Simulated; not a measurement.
How long does HSE06 take for Ca3CdO4?

The system is a crystal of composition Ca3CdO4. A run at the HSE06 level (8 atoms, 4×4×2 k mesh) needed 39 s, on 4 threads of an Arm Neoverse V1. Every run below took under a minute.

Cell: 8 atoms, space group P4/mmm, edges of 3.378, 3.378 and 9.507 Å, angles of 90°, 13.56 Å³ per atom. Single points with forces, stress and bands on a path, computed with an electronic-structure code. Settings: no spin polarisation. Each run used 4 threads of an Arm Neoverse V1.

Method  Basis        k mesh  Gap (eV)  Pressure (GPa)  Largest force (eV/Å)  Wall time  Notes
PBE     PAW, 420 eV  8×8×4   1.87      3.2             0.115                 5.5 s
r²SCAN  PAW, 500 eV  8×8×4   2.38      0.0             0.001                 9.7 s
HSE06   PAW, 420 eV  4×4×2   3.21      0.2             0.057                 39 s
PBE0    PAW, 420 eV  4×4×2   3.93      0.1             0.059                 39 s       also fields on a grid

No ratio to PBE is drawn for r²SCAN, HSE06 or PBE0, since the runs differ in settings.

Starting cell: 8 atoms, space group P4/mmm, edges of 3.409, 3.409 and 9.590 Å, angles of 90°, 13.93 Å³ per atom. Relaxation of cell and atoms, computed with an electronic-structure code. Settings: plane waves to 500 eV with PAW; a 6×6×4 k mesh; no spin polarisation. r²SCAN took 26 s on 4 threads of an Arm Neoverse V1. Result: relaxed volume 13.56 Å³/atom, gap 2.38 eV.

The HSE06 run was launched with:
    dft run input.yaml --threads 4 --pin off --max-ram 5529MiB --backend cpu --events-out ev --progress --plain --runs-dir out

Times are wall-clock times, each measured once on a host shared with other jobs, which makes it rough. The program was a development build of December 2026, and later builds may differ in speed. Gaps are read on the k mesh, which can miss the band edges. The results hold for the settings shown, and need not be converged.
